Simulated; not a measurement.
# The cost of calculations on GaH2S

GaH2S has 4 atoms, and is taken here as neutral and with spin multiplicity 6, which need not be its ground state. A run at the CCSDT(Q)/cc-pVDZ level (55 basis functions) took 24 s, on 1 thread of an Arm Neoverse V1.

Neighbour distances: Ga–S 2.24 Å, Ga–H 1.82 Å. Single points, run with an electronic-structure code. Settings: cc-pVDZ (55 functions); unrestricted. Hardware for each run: 1 thread of an Arm Neoverse V1.

| Method | Energy (hartree) | Correlation energy (hartree) | Wall time | Notes |
| --- | --- | --- | --- | --- |
| LDA | −2319.48105 | – | 1.9 s |  |
| PBE | −2323.44864 | – | 3.7 s |  |
| r²SCAN | −2323.88428 | – | 5.5 s |  |
| HF | −2321.65946 | – | 2.3 s |  |
| B3LYP | −2323.97854 | – | 3.0 s |  |
| PBE0 | −2323.52236 | – | 3.4 s |  |
| ωB97M-V | −2323.76440 | – | 15 s |  |
| B2PLYP | −2323.34810 | – | 4.4 s | 19 frozen orbitals |
| RPA@PBE | −2321.93993 | −0.31422 | 7.0 s | 19 frozen orbitals |
| CCSD(T) | −2321.84426 | −0.18480 | 7.0 s | 19 frozen orbitals |
| CCSDT(Q) | −2321.84593 | −0.18646 | 24 s | 19 frozen orbitals |

No ratio to PBE is drawn for the higher levels, because of searches for a lower state. CCSDT(Q) lies 1.67 millihartree below CCSD(T).

The CCSDT(Q) run was launched with `dft run in.yaml --threads 1 --pin off --events-out ev --progress --plain --max-ram 2393MiB`.

Times are wall-clock times, each measured once on a shared host, where other jobs can slow it. The program was a development build of December 2026, and later builds may differ in speed. Unless noted, its times include a search for a lower state from other starts. The results hold for the settings shown, and need not be converged.
